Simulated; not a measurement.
# Si5H12O: results and run times by method

Si5H12O has 18 atoms, and is taken here as neutral and with spin multiplicity 1. A run at the CCSD(T)/def2-TZVPP level (409 basis functions) finished in 16 s, on one NVIDIA H100 GPU and 4 threads of an AMD EPYC 7R13 (Zen 3). Every run below took under ten minutes.

Neighbour distances: Si–Si 2.34 to 2.35 Å, Si–O 1.64 to 1.65 Å, Si–H 1.48 to 1.49 Å. The geometry need not be a minimum. Single points, computed with an electronic-structure code. Each one ran with one NVIDIA H100 GPU and 4 threads of an AMD EPYC 7R13 (Zen 3).

| Method | Basis | Energy (hartree) | Correlation energy (hartree) | HOMO–LUMO gap (eV) | Wall time | Notes |
| --- | --- | --- | --- | --- | --- | --- |
| LDA | def2-TZVPP (409 functions) | −1523.60417 | – | – | 2.5 s |  |
| PBE-D4 | def2-TZVPP (409 functions) | −1529.21019 | – | – | 2.7 s |  |
| B97M-V | def2-TZVPP (409 functions) | −1529.66343 | – | – | 4.5 s |  |
| r²SCAN-D4 | def2-TZVPP (409 functions) | −1529.88120 | – | – | 2.9 s |  |
| B3LYP-D4 | def2-TZVPP (409 functions) | −1530.19950 | – | – | 2.9 s |  |
| PBE0-D4 | def2-TZVPP (409 functions) | −1529.36533 | – | 6.43 | 3.9 s |  |
| ωB97M-V | def2-TZVPP (409 functions) | −1529.88542 | – | – | 4.3 s |  |
| B2PLYP | def2-TZVPP (409 functions) | −1529.38392 | – | – | 3.5 s | 26 frozen orbitals |
| MP2 | def2-QZVPP (767 functions) | −1527.65842 | −0.92987 | – | 6.5 s | 26 frozen orbitals |
| RPA@PBE | def2-TZVPP (409 functions) | −1528.20736 | −1.62936 | – | 3.6 s | 26 frozen orbitals |
| CCSD(T) | def2-TZVPP (409 functions) | −1527.68037 | −1.00097 | – | 16 s | 26 frozen orbitals |

No ratio to PBE-D4/def2-TZVPP is drawn for the higher levels, because of different settings or a GPU on a shared host.

Neighbour distances at the start: Si–Si 2.22 Å, Si–O 1.68 Å, Si–H 1.46 Å. Geometry optimisations, run with an electronic-structure code. Settings: STO-3G (62 functions).

| Method | Energy (hartree) | Dipole (D) | Wall time | Hardware |
| --- | --- | --- | --- | --- |
| revPBE-D4 | −1511.86043 | 0.46 | 80 s | 2 threads, Arm Neoverse V1 |
| r²SCAN-D4 | −1512.01225 | 0.52 | 5.6 min | 1 thread, Intel Xeon at 2.5 GHz (Skylake/Cascade Lake) |
| PBE0 | −1511.47828 | 0.60 | 6.0 min | 1 thread, Intel Xeon at 2.5 GHz (Skylake/Cascade Lake) |

No ratio to revPBE-D4 is drawn for r²SCAN-D4 or PBE0, since the runs differ in hardware.

The CCSD(T)/def2-TZVPP run was launched with `dft run in.yaml --threads 4 --pin off --events-out ev --progress --plain --max-ram 41984MiB --backend cuda --devices 0, --max-vram 37GiB`.

Each time is the wall time of a single run on a host shared with other jobs, which makes it rough. Other jobs may have used the GPU too. The times of the program are those of a development build of December 2026. Unless noted, its times include a search for a lower state from other starts. The results hold for the settings shown, and need not be converged.
